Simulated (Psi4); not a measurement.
# AlHBrF at 4 levels of theory: results, times and hardware

AlHBrF (SMILES [F][AlH][Br]) has 4 atoms, and is taken here as neutral and with spin multiplicity 3, which need not be its ground state. A run at the B3LYP/cc-pVDZ level (64 basis functions) needed 32 s in Psi4, on 1 thread of an Intel Xeon Platinum 8259CL (Cascade Lake). Every run below took under five minutes.

Neighbour distances: Al–Br 2.24 Å, Al–F 1.64 Å, Al–H 1.56 Å. Single points, computed with Psi4 1.11. Settings: cc-pVDZ (64 functions); unrestricted. Hardware for each run: 1 thread of an Intel Xeon Platinum 8259CL (Cascade Lake).

| Method | Energy (hartree) | Dipole (D) | Wall time | Notes |
| --- | --- | --- | --- | --- |
| BLYP | −2916.93050 | 2.49 | 88 s | also forces |
| r²SCAN | −2916.83044 | 2.46 | 1.8 min | also forces |
| B3LYP | −2916.95327 | 2.89 | 32 s |  |
| PBE0 | −2916.39651 | 2.84 | 87 s | also forces |

No ratio to BLYP is drawn for r²SCAN, B3LYP or PBE0, since the runs differ in settings.

The B3LYP run was launched with `psi4 --qcschema input.json -n 1 --memory 1600MB`.

Times are wall-clock times, each measured once on a shared host, where other jobs can slow it. The results hold for the settings shown, and need not be converged.
